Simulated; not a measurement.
# The cost of calculations on RbGeCl3

The system is a crystal of composition RbGeCl3. A run at the PBE0 level (10 atoms, 4×4×2 k mesh) took 3.5 min, on 4 threads of an Intel Xeon Platinum 8259CL (Cascade Lake). Every run below took under five minutes.

Starting cell: 10 atoms, space group P2_1/m, edges of 5.800, 6.941 and 7.988 Å, angles of 90°, 106.3° and 90°, 30.86 Å³ per atom. Relaxations of cell and atoms, computed with an electronic-structure code. Settings: a 4×4×4 k mesh; no spin polarisation.

| Method | Basis | Relaxed volume (Å³/atom) | Gap (eV) | Wall time | Hardware |
| --- | --- | --- | --- | --- | --- |
| PBEsol | PAW, 420 eV | 30.31 | 3.55 | 3.7 min | 1 thread, Arm Neoverse V1 |
| r²SCAN | PAW (an earlier set), 500 eV | 31.26 | 4.10 | 2.0 min | 4 threads, Intel Xeon Platinum 8259CL (Cascade Lake) |

No cost ratio is given, since the runs differ in hardware and settings.

Another cell: 10 atoms, space group P2_1/m, edges of 5.836, 6.980 and 7.982 Å, angles of 90°, 106° and 90°, 31.26 Å³ per atom. Single point with forces, stress, DOS, Bader charges, populations and fields on a grid, computed with an electronic-structure code. Settings: plane waves to 420 eV with PAW (an earlier set); a 4×4×2 k mesh; no spin polarisation. PBE0 took 3.5 min on 4 threads of an Intel Xeon Platinum 8259CL (Cascade Lake). Result: gap 5.42 eV, pressure 0.4 GPa, largest force 0.073 eV/Å.

The PBE0 run was launched with `dft run input.yaml --threads 4 --pin off --max-ram 10240MiB --backend cpu --events-out ev --progress --plain --runs-dir out`.

Times are wall-clock times, each measured once on a host shared with other jobs, which makes it rough. The program was a development build of December 2026, and later builds may differ in speed. Gaps are read on the k mesh, which can miss the band edges. The results hold for the settings shown, and need not be converged.
